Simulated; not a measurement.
C4H14BNO2Si: results and run times by method

C4H14BNO2Si has 23 atoms, and is taken here as neutral and with spin multiplicity 1. A run at the CCSD(T)/def2-TZVPP level finished in 42 s, on one NVIDIA H100 GPU and 4 threads of an AMD EPYC 7R13 (Zen 3). Every run below took under a minute.

Neighbour distances include: Si–N 1.75 Å, C–O 1.40 to 1.41 Å, B–O 1.37 Å, B–N 1.43 Å. Single points, run with an electronic-structure code. Settings: def2-TZVPP. Hardware for each run: one NVIDIA H100 GPU and 4 threads of an AMD EPYC 7R13 (Zen 3).

Method     Energy (hartree)  Dipole (D)  Wall time  Notes
PBE-D4     −680.08140        2.10        2.1 s      also forces
r²SCAN-D4  −680.47455        2.15        2.5 s      also forces
B3LYP-D4   −680.78713        2.13        2.3 s      also forces
PBE0-D4    −680.15151        2.13        2.2 s      also forces
ωB97M-V    −680.52629        2.17        3.2 s      also forces
PBE-QIDH   −680.00308        –           2.7 s
MP2        −679.35066        –           2.4 s
CCSD(T)    −679.49343        –           42 s

No ratio to PBE-D4 is drawn for the higher levels, because of different settings or a GPU on a shared host.

Each time is the wall time of a single run on a host shared with other jobs, which makes it rough. Other jobs may have used the GPU too. The times of the program are those of a development build of December 2026. Unless noted, its times include a search for a lower state from other starts. Results belong to these settings; their convergence is not shown here.
